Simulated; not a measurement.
# Timings for NbClF4: PBE, CCSD(T) and more

NbClF4 has 6 atoms, and is taken here with a charge of +1 and with spin multiplicity 2. A run at the CCSD(T)/def2-SVP level (105 basis functions) finished in 11 min, on 1 thread of an Arm Neoverse V2.

Neighbour distances: Nb–Cl 2.25 Å, Nb–F 1.83 to 1.86 Å. Single points, run with an electronic-structure code. Settings: def2-SVP (105 functions); unrestricted; core potential. Each run used 1 thread of an Arm Neoverse V2.

| Method | Energy (hartree) | Correlation energy (hartree) | Wall time | Notes |
| --- | --- | --- | --- | --- |
| BLYP | −915.91660 | – | 45 s |  |
| PBE | −915.42663 | – | 47 s |  |
| HF | −912.95141 | – | 21 s |  |
| MP2 | −914.15803 | −1.20662 | 21 s | 9 frozen orbitals |
| CCSD(T) | −914.18891 | −1.23750 | 11 min | 9 frozen orbitals |

No ratio to PBE is drawn for MP2 or CCSD(T), because of different settings or searches for a lower state. MP2 gives 98 % of the correlation energy of CCSD(T).

The CCSD(T) run was launched with `dft run input.yaml --threads 1 --pin off --max-ram 2610MiB --events-out events.jsonl --progress --plain --runs-dir runs`.

Each time is the wall time of a single run on a shared host, where other jobs can slow it. The times of the program are those of a development build of December 2026. Unless noted, its times include a search for a lower state from other starts. Results belong to these settings; their convergence is not shown here.
